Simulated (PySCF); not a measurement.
# C5H10BNO3: results and run times by method

C5H10BNO3 (SMILES CCC#[N+][BH2-]OCOC=O) has 20 atoms, and is taken here as neutral and with spin multiplicity 1. An NMR calculation at the PBE0/pcSseg-1 level (220 basis functions) needed 38 s in PySCF, on 1 thread of an Arm Neoverse V2.

Neighbour distances include: C–O 1.20 to 1.45 Å, C–N 1.15 Å, B–O 1.48 Å, C–C 1.43 to 1.53 Å. NMR calculation, computed with PySCF 2.14.0 (with in-house routines). Settings: pcSseg-1 (220 functions); density fitting. CAM-B3LYP took 44 s on 1 thread of an Arm Neoverse V2. Result: mean C shielding 97.5 ppm, mean H shielding 28.17 ppm, HOMO–LUMO gap 9.45 eV.

Another geometry was used too. Neighbour distances include: C–O 1.19 to 1.45 Å, C–N 1.15 Å, B–O 1.47 Å, C–C 1.43 to 1.53 Å. NMR calculation with field gradients, computed with PySCF 2.14.0 (with in-house routines). Settings: pcSseg-1 (220 functions); density fitting. PBE0 took 38 s on 1 thread of an Arm Neoverse V2. Result: mean C shielding 105.7 ppm, mean H shielding 28.16 ppm, HOMO–LUMO gap 6.40 eV.

Times are wall-clock times, each measured once on a shared host, where other jobs can slow it. Results belong to these settings; their convergence is not shown here.
